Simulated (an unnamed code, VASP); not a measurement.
# Zr2S: results and run times by method

The system is a crystal of composition Zr2S. A relaxation of cell and atoms at the r²SCAN level (3 atoms, 6×6×4 k mesh) needed 28 s in the unnamed code, on 1 thread of an Intel Xeon Platinum 8488C (Sapphire Rapids).

Starting cell: 3 atoms, space group P-3m1, edges of 3.319, 3.319 and 5.466 Å, angles of 90°, 90° and 120°, 17.38 Å³ per atom. Relaxation of cell and atoms, run with the unnamed code. Settings: plane waves to 500 eV with PAW; a 6×6×4 k mesh; no spin polarisation. r²SCAN took 28 s on 1 thread of an Intel Xeon Platinum 8488C (Sapphire Rapids). Result: relaxed volume 20.32 Å³/atom, no gap.

Another cell: 6 atoms, space group P-3m1, edges of 3.319, 3.319 and 22.340 Å, angles of 90°, 90° and 120°, 35.52 Å³ per atom. Single point with forces, stress and populations, computed with VASP 6.6.1. Settings: plane waves to 520 eV with PAW (S, Zr_sv); a 12×12×2 k mesh; spin-polarised; PBE. Result: no gap, largest force 0.017 eV/Å, net moment 1.62 μB.

The r²SCAN run was launched with `dft run input.yaml --threads 1 --pin off --max-ram 2560MiB --backend cpu --events-out ev --progress --plain --runs-dir out`.

Times are wall-clock times, each measured once on a shared host, where other jobs can slow it. The times of the unnamed code are those of a development build of December 2026. The results hold for the settings shown, and need not be converged.
